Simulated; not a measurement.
The cost of calculations on C5H5ClN2

C5H5ClN2 (SMILES Cc1nccnc1Cl) has 13 atoms, and is taken here as neutral and with spin multiplicity 3, which need not be its ground state. A run at the PBE0/def2-SVPD level (207 basis functions) took 2.2 min, on 2 threads of an Intel Xeon at 2.5 GHz (Skylake/Cascade Lake). Every run below took under five minutes.

Neighbour distances: C–Cl 1.75 Å, C–N 1.31 to 1.34 Å, C–C 1.39 to 1.49 Å, C–H 1.10 Å. Single point, run with an electronic-structure code. Settings: def2-SVPD (207 functions); unrestricted. PBE0 took 2.2 min on 2 threads of an Intel Xeon at 2.5 GHz (Skylake/Cascade Lake). Result: energy −762.26417 hartree.

Another geometry was used too. Neighbour distances: C–Cl 1.72 Å, C–N 1.31 to 1.33 Å, C–C 1.38 to 1.49 Å, C–H 1.08 to 1.09 Å. Single point, computed with an electronic-structure code. Settings: def2-SVP (141 functions); unrestricted; no search from other starts. r²SCAN-D4 took 15 s on 2 threads of an Intel Xeon at 2.5 GHz (Skylake/Cascade Lake). Result: energy −762.55013 hartree.

The PBE0/def2-SVPD run was launched with:
    dft run input.yaml --threads 2 --pin off --max-ram 5220MiB --events-out events.jsonl --progress --plain --runs-dir runs

Each time is the wall time of a single run on a host shared with other jobs, which makes it rough. The program was a development build of December 2026, and later builds may differ in speed. Unless noted, its times include a search for a lower state from other starts. The results hold for the settings shown, and need not be converged.
